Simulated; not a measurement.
How long does PBE0 take for Ru2Br6?

Ru2Br6 has 8 atoms, and is taken here as neutral and with spin multiplicity 3, which need not be its ground state. A run at the PBE0-D4/def2-SVP level (254 basis functions) needed 81 s, on 4 threads of an Arm Neoverse V2, building on an earlier run. Every run below took under five minutes.

Neighbour distances: Ru–Ru 2.19 Å, Ru–Br 2.37 Å. Single points, run with an electronic-structure code. Settings: unrestricted; no search from other starts. Each run used 4 threads of an Arm Neoverse V2.

Method     Basis                     Energy (hartree)  Wall time  Notes
LDA        def2-SVP (254 functions)  −15611.47934      9.5 s      core potential; started from an earlier run
PBE-D4     def2-SVP (254 functions)  −15630.88674      18 s       core potential; started from an earlier run
r²SCAN-D4  def2-SVP (254 functions)  −15633.15484      56 s       core potential; started from an earlier run
HF         STO-3G (162 functions)    −24063.84502      2.4 min
PBE0-D4    def2-SVP (254 functions)  −15631.25715      81 s       core potential; started from an earlier run

No ratio to PBE-D4/def2-SVP is drawn for r²SCAN-D4/def2-SVP or PBE0-D4/def2-SVP, because of a start from an earlier run. ⟨S²⟩ of the unrestricted determinant reaches 5.21, against 2.00 for a pure spin state.

The PBE0-D4/def2-SVP run was launched with:
    dft run in.yaml --threads 4 --pin off --events-out ev --progress --plain --max-ram 6963MiB

Times are wall-clock times, each measured once on a host shared with other jobs, which makes it rough. The times of the program are those of a development build of December 2026. Results belong to these settings; their convergence is not shown here.
